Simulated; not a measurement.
# Timings for MoCu31O16: r²SCAN and HSE06

The system is a supercell of composition MoCu31O16 with a charge of −1 per cell. A run at the HSE06 level (48 atoms, 1×1×1 shifted k mesh) took 16 s, on one NVIDIA GB200 GPU and 8 threads of an Arm Neoverse V2. Every run below took under a minute.

Cell: 48 atoms, edges of 8.445 Å, angles of 90°, 12.55 Å³ per atom. Single points with forces, populations and analysis of states, computed with an electronic-structure code. Settings: a 1×1×1 shifted k mesh; no spin polarisation; symmetry off. Hardware for each run: one NVIDIA GB200 GPU and 8 threads of an Arm Neoverse V2.
- r²SCAN (plane waves to 500 eV with PAW): 3.1 s; gap 0.80 eV, largest force 0.210 eV/Å
- HSE06 (plane waves to 420 eV with PAW): 16 s; gap 1.70 eV, largest force 1.171 eV/Å

No ratio is drawn from the two times, since the runs differ in settings. At one k point in this cell, the results of HSE06 may be off.

The HSE06 run was launched with `dft run in.yaml --threads 8 --pin off --max-ram 118750MiB --runs-dir r --events-out ev --progress --plain --backend cuda --devices 0, --max-vram 170GiB`.

Each time is the wall time of a single run on a host shared with other jobs, which makes it rough. Other jobs may have used the GPU too. The times of the program are those of a development build of December 2026. Gaps lie between the cell's highest filled and lowest empty level on the k mesh. The 1×1×1 mesh is coarse, and a denser one would cost more. The results hold for the settings shown, and need not be converged.
